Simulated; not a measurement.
# C5H5ClOSi at 2 levels of theory: results, times and hardware

C5H5ClOSi (SMILES O=CC1=C(Cl)[SiH2]C=C1) has 13 atoms, and is taken here as neutral and with spin multiplicity 1. A run at the r²SCAN-D4/def2-SVP level (145 basis functions) finished in 8.1 s, on 2 threads of an Intel Xeon at 2.5 GHz (Skylake/Cascade Lake).

Neighbour distances include: C–Cl 1.70 Å, Si–C 1.88 to 1.91 Å, C–O 1.21 Å, C–C 1.34 to 1.46 Å. Single points, computed with an electronic-structure code. Each one ran with 2 threads of an Intel Xeon at 2.5 GHz (Skylake/Cascade Lake).

| Method | Basis | Energy (hartree) | HOMO–LUMO gap (eV) | Wall time | Notes |
| --- | --- | --- | --- | --- | --- |
| r²SCAN-D4 | def2-SVP (145 functions) | −1017.76959 | 2.78 | 8.1 s | no search from other starts |
| HF | STO-3G (53 functions) | −1003.89012 | – | 2.1 s |  |

No ratio is drawn from the two times, since the runs differ in settings.

The r²SCAN-D4/def2-SVP run was launched with `dft run input.yaml --threads 2 --pin off --max-ram 5220MiB --events-out events.jsonl --progress --plain --runs-dir runs`.

Times are wall-clock times, each measured once on a shared host, where other jobs can slow it. The times of the program are those of a development build of December 2026. Unless noted, its times include a search for a lower state from other starts. The results hold for the settings shown, and need not be converged.
